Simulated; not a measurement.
# MnZn3 at 2 levels of theory: results, times and hardware

The system is a crystal of composition MnZn3. A relaxation of cell and atoms at the r²SCAN level (4 atoms, 6×6×6 k mesh) finished in 64 s, on 1 thread of an Arm Neoverse V2.

Starting cell: 4 atoms, space group Fm-3m, edges of 4.403 Å, angles of 60°, 15.09 Å³ per atom. Relaxations of cell and atoms, computed with an electronic-structure code. Further output: populations. Settings: a 6×6×6 k mesh; spin-polarised. Each run used 1 thread of an Arm Neoverse V2.
- PBE (plane waves to 420 eV with PAW): 19 s; relaxed volume 14.20 Å³/atom, no gap, net moment 3.37 μB
- r²SCAN (plane waves to 500 eV with PAW): 64 s; relaxed volume 13.94 Å³/atom, no gap, net moment 3.69 μB

No cost ratio is given, since the runs differ in settings.

The r²SCAN run was launched with `dft run input.yaml --threads 1 --pin off --max-ram 3072MiB --backend cpu --events-out ev --progress --plain --runs-dir out`.

Each time is the wall time of a single run on a shared host, where other jobs can slow it. The program was a development build of December 2026, and later builds may differ in speed. Some runs may not have reached the lowest state. Results belong to these settings; their convergence is not shown here.
